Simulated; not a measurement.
# Timings for CH6LiNSi: PBE, CCSD(T) and more

CH6LiNSi has 10 atoms, and is taken here as neutral and with spin multiplicity 1. A run at the CCSD(T)/def2-TZVPP level (207 basis functions) finished in 70 s, on 2 threads of an Arm Neoverse V2.

Neighbour distances include: Si–N 1.68 Å, Li–Si 2.47 Å, C–N 1.44 Å, Li–N 1.77 Å. Single points, run with an electronic-structure code. Settings: def2-TZVPP (207 functions). Each run used 2 threads of an Arm Neoverse V2.
- PBE-D4: 2.4 s; energy −393.24723 hartree
- r²SCAN-D4: 4.8 s; energy −393.45692 hartree
- B3LYP-D4: 3.1 s; energy −393.59416 hartree
- PBE0-D4: 3.2 s; energy −393.29124 hartree, HOMO–LUMO gap 4.45 eV
- ωB97M-V: 11 s; energy −393.46287 hartree
- CCSD(T) (7 frozen orbitals): 70 s; energy −392.88498 hartree, correlation energy −0.63060 hartree

On like hardware and at like settings, r²SCAN-D4 took about 2.0 times as long as PBE-D4, ωB97M-V about 4.5 times and CCSD(T) about 30 times.

The CCSD(T) run was launched with `dft run in.yaml --threads 2 --pin off --events-out ev --progress --plain --max-ram 4352MiB`.

Times are wall-clock times, each measured once on a shared host, where other jobs can slow it. The times of the program are those of a development build of December 2026. Unless noted, its times include a search for a lower state from other starts. The results hold for the settings shown, and need not be converged.
